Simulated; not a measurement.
# Timings for CH4ClGaGe: r²SCAN, CCSD(T) and more

CH4ClGaGe has 8 atoms, and is taken here as neutral and with spin multiplicity 1. A run at the CCSD(T)/def2-SVP level (116 basis functions) finished in 16 s, on 2 threads of an Arm Neoverse V2. Every run below took under a minute.

Neighbour distances include: Ga–Ge 2.43 Å, Ge–Cl 2.55 Å, Ga–Cl 2.40 Å, Ga–C 1.96 Å. Single points, computed with an electronic-structure code. Each run used 2 threads of an Arm Neoverse V2.

| Method | Basis | Energy (hartree) | Correlation energy (hartree) | Wall time | Notes |
| --- | --- | --- | --- | --- | --- |
| MP2 | def2-TZVPP (225 functions) | −4499.20521 | −0.83251 | 7.5 s | 24 frozen orbitals |
| CCSD(T) | def2-SVP (116 functions) | −4498.41129 | −0.75259 | 16 s | 24 frozen orbitals |

No cost ratio is given, since the runs differ in settings.

Another geometry was used too. Neighbour distances include: Ga–Ge 2.51 Å, Ge–Cl 2.31 Å, Ga–Cl 2.56 Å, Ga–C 2.10 Å. Single point, run with an electronic-structure code. Settings: def2-SVP (116 functions); no search from other starts. r²SCAN-D4 took 2.4 s on 2 threads of an Arm Neoverse V2. Result: energy −4501.85666 hartree, HOMO–LUMO gap 3.55 eV.

The CCSD(T)/def2-SVP run was launched with `dft run input.yaml --threads 2 --pin off --max-ram 4350MiB --events-out events.jsonl --progress --plain --runs-dir runs`.

Times are wall-clock times, each measured once on a host shared with other jobs, which makes it rough. The program was a development build of December 2026, and later builds may differ in speed. Unless noted, its times include a search for a lower state from other starts. The results hold for the settings shown, and need not be converged.
